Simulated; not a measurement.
# Timings for C2H6FGaO: PBE0-DH and r²SCAN50

C2H6FGaO has 11 atoms, and is taken here with a charge of −1 and with spin multiplicity 2. A run at the r²SCAN50-D4/aug-cc-pVTZ level (381 basis functions) took 5.1 min, on 4 threads of an Arm Neoverse V2. Every run below took under ten minutes.

Neighbour distances include: Ga–F 1.76 Å, Ga–O 1.77 Å, C–O 1.42 Å, C–C 1.51 Å. Single points with forces, run with an electronic-structure code. Each run used 4 threads of an Arm Neoverse V2.
- r²SCAN50-D4 (aug-cc-pVTZ, 381 functions; restricted open-shell): 5.1 min; energy −2179.68653 hartree
- PBE0-DH (6-31G*, 100 functions; 13 frozen orbitals; unrestricted): 30 s; energy −2178.82264 hartree

No ratio is drawn from the two times, since the runs differ in settings.

The r²SCAN50-D4/aug-cc-pVTZ run was launched with `dft run in.yaml --threads 4 --pin off --events-out ev --progress --plain --max-ram 10444MiB`.

Each time is the wall time of a single run on a shared host, where other jobs can slow it. The times of the program are those of a development build of December 2026. Unless noted, its times include a search for a lower state from other starts. The results hold for the settings shown, and need not be converged.
